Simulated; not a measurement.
C2H4LiSi at 6 levels of theory: results, times and hardware

C2H4LiSi has 8 atoms, and is taken here with a charge of −1 and with spin multiplicity 1. A run at the CCSD(T)/def2-TZVPPD level (212 basis functions) finished in 64 s, on 2 threads of an Arm Neoverse V2. Every run below took under five minutes.

Neighbour distances include: Si–C 1.73 to 1.84 Å, Li–Si 2.36 Å, Li–C 1.98 to 2.11 Å, Si–H 1.53 Å. Single points, computed with an electronic-structure code. Settings: def2-TZVPPD (212 functions). Each run used 2 threads of an Arm Neoverse V2.

Method     Energy (hartree)  Correlation energy (hartree)  HOMO–LUMO gap (eV)  Wall time  Notes
PBE-D4     −375.33878        –                             –                   2.7 s
r²SCAN-D4  −375.53115        –                             –                   5.5 s
B3LYP-D4   −375.65603        –                             –                   3.6 s
PBE0-D4    −375.37288        –                             3.29                3.3 s
ωB97M-V    −375.53890        –                             –                   13 s
CCSD(T)    −374.97172        −0.59160                      –                   64 s       7 frozen orbitals

At the same numerical settings on the same kind of machine, r²SCAN-D4 took about 2.1 times as long as PBE-D4, ωB97M-V about 4.7 times and CCSD(T) about 24 times.

The CCSD(T) run was launched with:
    dft run in.yaml --threads 2 --pin off --events-out ev --progress --plain --max-ram 4352MiB

Times are wall-clock times, each measured once on a shared host, where other jobs can slow it. The program was a development build of December 2026, and later builds may differ in speed. Unless noted, its times include a search for a lower state from other starts. Results belong to these settings; their convergence is not shown here.
